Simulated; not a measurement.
# Timings for C2H6GaNOS: BLYP, CCSD(T) and more

C2H6GaNOS has 12 atoms, and is taken here as neutral and with spin multiplicity 1. A run at the CCSD(T)/def2-SVP level (136 basis functions) took 12 s, on 4 threads of an Intel Xeon Platinum 8259CL (Cascade Lake). Every run below took under a minute.

Neighbour distances include: Ga–O 2.06 Å, Ga–N 2.02 Å, Ga–C 1.96 to 2.40 Å, C–S 1.76 Å. Single points, computed with an electronic-structure code. Each one ran with 4 threads of an Intel Xeon Platinum 8259CL (Cascade Lake).

| Method | Basis | Energy (hartree) | Correlation energy (hartree) | HOMO–LUMO gap (eV) | Dipole (D) | Wall time | Notes |
| --- | --- | --- | --- | --- | --- | --- | --- |
| BLYP-D4 | def2-TZVPP (298 functions) | −2533.02277 | – | 5.14 | – | 2.6 s |  |
| revPBE-D4 | def2-TZVPP (298 functions) | −2532.75478 | – | 5.24 | – | 2.5 s |  |
| B97M-V | def2-TZVPP (298 functions) | −2532.50257 | – | 5.77 | – | 9.0 s |  |
| r²SCAN-D4 | def2-TZVPP (298 functions) | −2532.85596 | – | 5.79 | 1.58 | 5.5 s | also forces |
| CAM-B3LYP-D4 | def2-TZVPP (298 functions) | −2533.04507 | – | 9.75 | – | 6.0 s |  |
| HSE06-D4 | def2-TZVPP (298 functions) | −2532.35941 | – | 6.63 | – | 5.5 s |  |
| PBE0-D4 | def2-TZVPP (298 functions) | −2532.37858 | – | 7.41 | – | 4.7 s |  |
| B2PLYP | def2-TZVPP (298 functions) | −2532.34552 | – | – | – | 8.5 s | 18 frozen orbitals |
| MP2 | def2-TZVPP (298 functions) | −2530.65022 | −1.17915 | – | – | 6.5 s | 18 frozen orbitals |
| RPA@PBE | def2-TZVPP (298 functions) | −2531.25138 | −1.87427 | – | – | 8.5 s | 18 frozen orbitals |
| CCSD(T) | def2-SVP (136 functions) | −2529.87483 | −1.03784 | – | – | 12 s | 18 frozen orbitals |

On like hardware and at like settings, B2PLYP/def2-TZVPP took about 3.3 times as long as BLYP-D4/def2-TZVPP, MP2/def2-TZVPP about 2.5 times and RPA@PBE/def2-TZVPP about 3.3 times. No ratio to BLYP-D4/def2-TZVPP is drawn for r²SCAN-D4/def2-TZVPP or CCSD(T)/def2-SVP, since the runs differ in settings.

The CCSD(T)/def2-SVP run was launched with `dft run in.yaml --threads 4 --pin off --events-out ev --progress --plain --max-ram 10444MiB`.

Each time is the wall time of a single run on a shared host, where other jobs can slow it. The times of the program are those of a development build of December 2026. Unless noted, its times include a search for a lower state from other starts. Results belong to these settings; their convergence is not shown here.
